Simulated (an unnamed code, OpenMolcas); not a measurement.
# The cost of calculations on Se2

Se2 has 2 atoms, and is taken here with a charge of −1 and with spin multiplicity 2. A run at the CCSDT(Q)/aug-cc-pVDZ level (72 basis functions) took 55 s in the unnamed code, on 1 thread of an Intel Xeon Platinum 8581C (Emerald Rapids).

Neighbour distances: Se–Se 2.27 Å. Single points, computed with the unnamed code. Settings: aug-cc-pVDZ (72 functions); unrestricted. Hardware for each run: 1 thread of an Intel Xeon Platinum 8581C (Emerald Rapids).

| Method | Energy (hartree) | Correlation energy (hartree) | Wall time | Notes |
| --- | --- | --- | --- | --- |
| PBE | −4802.41315 | – | 2.2 s |  |
| B97M-V | −4802.24190 | – | 7.0 s |  |
| r²SCAN | −4803.10522 | – | 3.6 s |  |
| HF | −4799.69314 | – | 5.0 s |  |
| B3LYP | −4803.20282 | – | 3.0 s |  |
| PBE0 | −4802.56157 | – | 3.0 s |  |
| ωB97M-V | −4802.86131 | – | 7.5 s |  |
| B2PLYP | −4802.28065 | – | 2.8 s | 28 frozen orbitals |
| CCSD(T) | −4799.95860 | −0.26546 | 13 s | 28 frozen orbitals |
| CCSDT(Q) | −4799.96042 | −0.26728 | 55 s | 28 frozen orbitals |

No ratio to PBE is drawn for the higher levels, because of searches for a lower state. The highest filled level lies above zero in at least one run, where the extra charge is then held only by the finite basis. CCSDT(Q) lies 1.82 millihartree below CCSD(T).

Another geometry was used too. Neighbour distances: Se–Se 2.25 Å. Single points, run with OpenMolcas 26.06. Each one ran with 1 thread of an Arm Neoverse V2.

| Method | Basis | Energy (hartree) | Notes |
| --- | --- | --- | --- |
| BLYP | pcseg-2 (86 functions) | −4803.36393 | unrestricted; also forces |
| HF | def2-SVP (64 functions) | −4799.13923 | unrestricted; also forces |
| PBE0 | def2-SVP (64 functions) | −4802.01008 | unrestricted; also forces |
| CCSD(T) | cc-pVDZ (54 functions) | −4799.94293 | 18 frozen orbitals; restricted open-shell |

The highest filled level lies above zero in at least one run, where the extra charge is then held only by the finite basis.

The CCSDT(Q)/aug-cc-pVDZ run was launched with `dft run in.yaml --threads 1 --pin off --events-out ev --progress --plain --max-ram 2393MiB`.

Times are wall-clock times, each measured once on a host shared with other jobs, which makes it rough. The times of the unnamed code are those of a development build of December 2026. Unless noted, its times include a search for a lower state from other starts. The results hold for the settings shown, and need not be converged.
